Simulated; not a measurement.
# The cost of calculations on Si2F3

Si2F3 (SMILES F[Si-](F)(F)=[Si]) has 5 atoms, and is taken here with a charge of −1 and with spin multiplicity 3, which need not be its ground state. A run at the CCSD(T)/def2-SVPD level (117 basis functions) took 38 s, on 2 threads of an Intel Xeon Platinum 8375C (Ice Lake).

Neighbour distances: Si–Si 2.32 Å, Si–F 1.66 Å. Single points, computed with an electronic-structure code. Settings: unrestricted. Hardware for each run: 2 threads of an Intel Xeon Platinum 8375C (Ice Lake).

| Method | Basis | Energy (hartree) | Correlation energy (hartree) | Wall time | Notes |
| --- | --- | --- | --- | --- | --- |
| PBE0 | def2-TZVPD (206 functions) | −878.34800 | – | 13 s | also forces |
| MP2 | def2-TZVPPD (216 functions) | −877.49506 | −0.95308 | 8.7 s | 13 frozen orbitals |
| CCSD(T) | def2-SVPD (117 functions) | −876.76262 | −0.79323 | 38 s | 13 frozen orbitals |

No ratio to PBE0/def2-TZVPD is drawn for MP2/def2-TZVPPD or CCSD(T)/def2-SVPD, since the runs differ in settings.

Another geometry was used too. Neighbour distances: Si–Si 2.18 Å, Si–F 1.66 Å. Single point, run with an electronic-structure code. Settings: def2-SVPD (117 functions); unrestricted; no search from other starts. r²SCAN-D4 took 3.3 s on 2 threads of an Intel Xeon Platinum 8375C (Ice Lake). Result: energy −878.13338 hartree.

The CCSD(T)/def2-SVPD run was launched with `dft run input.yaml --threads 2 --pin off --max-ram 4350MiB --events-out events.jsonl --progress --plain --runs-dir runs`.

Times are wall-clock times, each measured once on a shared host, where other jobs can slow it. The times of the program are those of a development build of December 2026. Unless noted, its times include a search for a lower state from other starts. The results hold for the settings shown, and need not be converged.
